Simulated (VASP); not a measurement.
# ScCu at 4 levels of theory: results, times and hardware

The system is a crystal of composition ScCu. A run at the PBE0 level (2 atoms, 4×4×4 k mesh) took 8.9 min in VASP, with 1 MPI rank on an Intel Xeon Platinum 8559C (Emerald Rapids).

Starting cell: 2 atoms, space group Pm-3m, edges of 3.256 Å, angles of 90°, 17.26 Å³ per atom. Relaxations of cell and atoms, run with VASP 6.6.1. Settings: a 14×14×14 k mesh; no spin polarisation.
- LDA (plane waves to 600 eV with PAW (Cu, Sc_sv)): 2.4 min with 1 MPI rank on an AMD EPYC (Zen 5); relaxed volume 15.97 Å³/atom, no gap
- PBE (plane waves to 600 eV with PAW (Cu, Sc_sv)): 2.3 min with 1 MPI rank on an Intel Xeon 6975P-C (Granite Rapids); relaxed volume 17.39 Å³/atom, no gap
- r²SCAN (plane waves to 660 eV with PAW (Cu, Sc_sv)): 16 min with 1 MPI rank on an AMD EPYC (Zen 5); relaxed volume 17.05 Å³/atom, no gap

No ratio to PBE is drawn for r²SCAN, since the runs differ in hardware and settings. The time of r²SCAN includes a first relaxation with PBE, which took 2.5 min. A busy host probably lengthened the run of PBE.

Another cell: 2 atoms, space group Pm-3m, edges of 3.257 Å, angles of 90°, 17.28 Å³ per atom. Single point with fields on a grid, computed with VASP 6.6.1. Settings: plane waves to 520 eV with PAW (Cu, Sc_sv); a 4×4×4 k mesh; no spin polarisation. PBE0 took 8.9 min with 1 MPI rank on an Intel Xeon Platinum 8559C (Emerald Rapids). Result: no gap, pressure 0.3 GPa.

The time of PBE0 includes a first step with PBE, which took 6.5 s.

Each step of the PBE0 run was launched with `mpirun -np 1 vasp_std > vasp.out`.

Times are wall-clock times, each measured once on a host shared with other jobs, which makes it rough. The 4×4×4 mesh is coarse, and a denser one would cost more. Results belong to these settings; their convergence is not shown here.
